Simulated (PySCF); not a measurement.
How long does PBE0 take for C8H12?

C8H12 (SMILES C=CC12CCCC1C2) has 20 atoms, and is taken here as neutral and with spin multiplicity 1. A TDDFT calculation at the PBE0/def2-SVPD level (256 basis functions) finished in 75 s in PySCF, on 1 thread of an Arm Neoverse V1. Every run below took under five minutes.

Neighbour distances: C–C 1.32 to 1.54 Å, C–H 1.08 to 1.09 Å. TDDFT calculations with polarisability, run with PySCF 2.14.0 (with in-house routines). Settings: density fitting. Each run used 1 thread of an Arm Neoverse V1.

Method   Basis                      Lowest singlet excitation (eV)  HOMO–LUMO gap (eV)  Wall time  Notes
KT2      pcSseg-1 (196 functions)   5.83                            4.89                56 s       6 singlets and 5 triplets
PBE0     def2-SVPD (256 functions)  6.21                            6.88                75 s       6 singlets and 2 triplets; also fields on a grid
ωB97X-D  def2-SVPD (256 functions)  6.64                            10.49               50 s       3 singlets; Tamm–Dancoff

No ratio to KT2/pcSseg-1 is drawn for PBE0/def2-SVPD or ωB97X-D/def2-SVPD, since the runs differ in settings.

Each time is the wall time of a single run on a host shared with other jobs, which makes it rough. Results belong to these settings; their convergence is not shown here.
